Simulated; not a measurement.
# How long does r²SCAN take for C2H5In?

C2H5In (SMILES [CH2][InH][CH2-]) has 8 atoms, and is taken here with a charge of −1 and with spin multiplicity 2. A run at the r²SCAN-D4/def2-SVPD level (112 basis functions) finished in 10 s, on 2 threads of an Intel Xeon at 2.5 GHz (Skylake/Cascade Lake). Every run below took under a minute.

Neighbour distances: In–C 2.19 Å, In–H 1.86 Å, C–H 1.11 Å. Single points, run with an electronic-structure code. Settings: unrestricted. Each run used 2 threads of an Intel Xeon at 2.5 GHz (Skylake/Cascade Lake).

| Method | Basis | Energy (hartree) | Wall time | Notes |
| --- | --- | --- | --- | --- |
| r²SCAN-D4 | def2-SVPD (112 functions) | −269.17190 | 10 s | no search from other starts; core potential |
| HF | STO-3G (42 functions) | −5760.23597 | 23 s |  |

No cost ratio is given, since the runs differ in settings. ⟨S²⟩ of the unrestricted determinant reaches 1.72, against 0.75 for a pure spin state. A busy host probably lengthened the run of HF/STO-3G.

The r²SCAN-D4/def2-SVPD run was launched with `dft run input.yaml --threads 2 --pin off --max-ram 4350MiB --events-out events.jsonl --progress --plain --runs-dir runs`.

Each time is the wall time of a single run on a host shared with other jobs, which makes it rough. The program was a development build of December 2026, and later builds may differ in speed. Unless noted, its times include a search for a lower state from other starts. The results hold for the settings shown, and need not be converged.
